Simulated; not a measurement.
# What PBE and CCSD(T) cost for CH2FSi

CH2FSi (SMILES FC=[SiH+]) has 5 atoms, and is taken here with a charge of +1 and with spin multiplicity 1. A run at the CCSD(T)/def2-TZVPP level (132 basis functions) finished in 41 s, on 2 threads of an Arm Neoverse V1. Every run below took under a minute.

Neighbour distances: Si–C 1.77 Å, C–F 1.36 Å, Si–H 1.36 Å, C–H 1.10 Å. The geometry need not be a minimum. Single points with forces, run with an electronic-structure code. Settings: def2-TZVPP (132 functions). Each one ran with 2 threads of an Arm Neoverse V1.

| Method | Energy (hartree) | Correlation energy (hartree) | HOMO–LUMO gap (eV) | Wall time | Notes |
| --- | --- | --- | --- | --- | --- |
| PBE-D4 | −427.95611 | – | – | 1.3 s |  |
| r²SCAN-D4 | −428.14677 | – | – | 2.6 s |  |
| PBE0-D4 | −427.97285 | – | 3.02 | 1.5 s |  |
| ωB97M-V | −428.17708 | – | – | 6.0 s |  |
| CCSD(T) | −427.55736 | −0.54800 | – | 41 s | 7 frozen orbitals |

With matching settings and hardware, r²SCAN-D4 took about 2.0 times as long as PBE-D4, ωB97M-V about 4.6 times and CCSD(T) about 32 times.

Neighbour distances at the start: Si–C 1.78 Å, C–F 1.34 Å, Si–H 1.45 Å, C–H 1.10 Å. Geometry optimisations, run with an electronic-structure code.

| Method | Basis | Energy (hartree) | Wall time | Hardware | Notes |
| --- | --- | --- | --- | --- | --- |
| r²SCAN-D4 | STO-3G (21 functions) | −422.96284 | 19 s | 1 thread, Intel Xeon Platinum 8488C (Sapphire Rapids) | unrestricted |
| PBE0-D4 | def2-TZVP (111 functions) | −428.07251 | 46 s | 2 threads, Arm Neoverse V1 |  |

No ratio is drawn from the two times, since the runs differ in hardware and settings.

The CCSD(T)/def2-TZVPP run was launched with `dft run in.yaml --threads 2 --pin off --events-out ev --progress --plain --max-ram 3481MiB`.

Times are wall-clock times, each measured once on a host shared with other jobs, which makes it rough. The program was a development build of December 2026, and later builds may differ in speed. Unless noted, its times include a search for a lower state from other starts. The results hold for the settings shown, and need not be converged.
